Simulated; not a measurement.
# The cost of calculations on Ga8Al4N12

The system is an interface cell of composition Ga8Al4N12. A run at the HSE06 level (24 atoms, 4×3×1 k mesh) needed 14 s, on 8 threads of an AMD EPYC 9R45 (Zen 5), building on an earlier run. Every run below took under a minute.

Cell: 24 atoms, edges of 3.190, 5.190 and 16.300 Å, angles of 90°. Single points, computed with an electronic-structure code. Settings: plane waves to 420 eV with PAW; a 4×3×1 k mesh; no spin polarisation. Each run used 8 threads of an AMD EPYC 9R45 (Zen 5).

| Method | Gap (eV) | Wall time | Notes |
| --- | --- | --- | --- |
| PBE | 2.30 | 0.90 s |  |
| HSE06 | 3.59 | 14 s | started from an earlier run |

No cost ratio is given, since the runs differ in settings. The gap is 1.29 eV wider with HSE06 than with PBE.

The HSE06 run was launched with `dft run input.yaml --threads 8 --pin off --max-ram 22528MiB --backend cpu --events-out ev --progress --plain --runs-dir out`.

Times are wall-clock times, each measured once on a shared host, where other jobs can slow it. The program was a development build of December 2026, and later builds may differ in speed. Gaps lie between the cell's highest filled and lowest empty level on the k mesh. Results belong to these settings; their convergence is not shown here.
